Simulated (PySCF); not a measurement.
How long does PBE0 take for C6H11B3?

C6H11B3 (SMILES CB(C)B1C=CBC=C1) has 20 atoms, and is taken here as neutral and with spin multiplicity 1. An NMR calculation at the PBE0/pcSseg-1 level (208 basis functions) finished in 71 s in PySCF, on 1 thread of an Arm Neoverse N1.

Neighbour distances include: C–C 1.36 Å, B–C 1.56 to 1.58 Å, B–B 1.69 Å, C–H 1.10 to 1.11 Å. NMR calculations, computed with PySCF 2.14.0 (with in-house routines). Settings: pcSseg-1 (208 functions); density fitting. Hardware for each run: 1 thread of an Arm Neoverse N1.

Method    Mean C shielding (ppm)  Mean H shielding (ppm)  HOMO–LUMO gap (eV)  Wall time  Notes
PBE0      68.6                    27.30                   4.44                71 s       continuum solvent, dichloromethane
mPW1PW91  68.1                    27.44                   4.51                68 s

No ratio is drawn from the two times, since the runs differ in settings.

Each time is the wall time of a single run on a host shared with other jobs, which makes it rough. The results hold for the settings shown, and need not be converged.
